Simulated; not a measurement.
# CH5ClInSi: results and run times by method

CH5ClInSi (SMILES [CH3][In]([SiH2])[Cl]) has 9 atoms, and is taken here as neutral and with spin multiplicity 2. A run at the r²SCAN-D4/def2-SVP level (101 basis functions) needed 3.9 s, on 2 threads of an Arm Neoverse V2.

Neighbour distances include: In–Cl 2.37 Å, In–Si 2.65 Å, In–C 2.31 Å, Si–H 1.49 to 1.50 Å. Single points, run with an electronic-structure code. Settings: unrestricted. Each one ran with 2 threads of an Arm Neoverse V2.

| Method | Basis | Energy (hartree) | Wall time | Notes |
| --- | --- | --- | --- | --- |
| r²SCAN-D4 | def2-SVP (101 functions) | −980.66227 | 3.9 s | no search from other starts; core potential |
| HF | STO-3G (55 functions) | −6463.42829 | 0.68 s |  |

No ratio is drawn from the two times, since the runs differ in settings.

The r²SCAN-D4/def2-SVP run was launched with `dft run input.yaml --threads 2 --pin off --max-ram 4350MiB --events-out events.jsonl --progress --plain --runs-dir runs`.

Each time is the wall time of a single run on a host shared with other jobs, which makes it rough. The times of the program are those of a development build of December 2026. Unless noted, its times include a search for a lower state from other starts. Results belong to these settings; their convergence is not shown here.
